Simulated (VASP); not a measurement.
B at 3 levels of theory: results, times and hardware

The system is a crystal of composition B. A relaxation of cell and atoms at the r²SCAN level (8 atoms, 4×4×4 k mesh) finished in 81 s in VASP, with 1 MPI rank on an Intel Xeon. Every run below took under five minutes.

Starting cell: 8 atoms, space group Pm-3n, edges of 3.840 Å, angles of 90°, 7.08 Å³ per atom. Relaxations of cell and atoms, computed with VASP 6.6.1. Settings: a 4×4×4 k mesh; no spin polarisation.

Method  Basis            Relaxed volume (Å³/atom)  Gap (eV)  Wall time  Hardware
PBE     PAW (B), 600 eV  6.17                      none      21 s       1 MPI rank, Intel Xeon Platinum 8488C (Sapphire Rapids)
PBEsol  PAW (B), 500 eV  6.10                      none      12 s       1 MPI rank, AMD EPYC 9R45 (Zen 5)
r²SCAN  PAW (B), 550 eV  6.09                      none      81 s       1 MPI rank, Intel Xeon

No ratio to PBE is drawn for r²SCAN, since the runs differ in hardware and settings. The time of r²SCAN includes a first relaxation with PBE, which took 14 s.

Each step of the r²SCAN run was launched with:
    mpirun -np 1 vasp_std > vasp.out

Times are wall-clock times, each measured once on a shared host, where other jobs can slow it. Results belong to these settings; their convergence is not shown here.
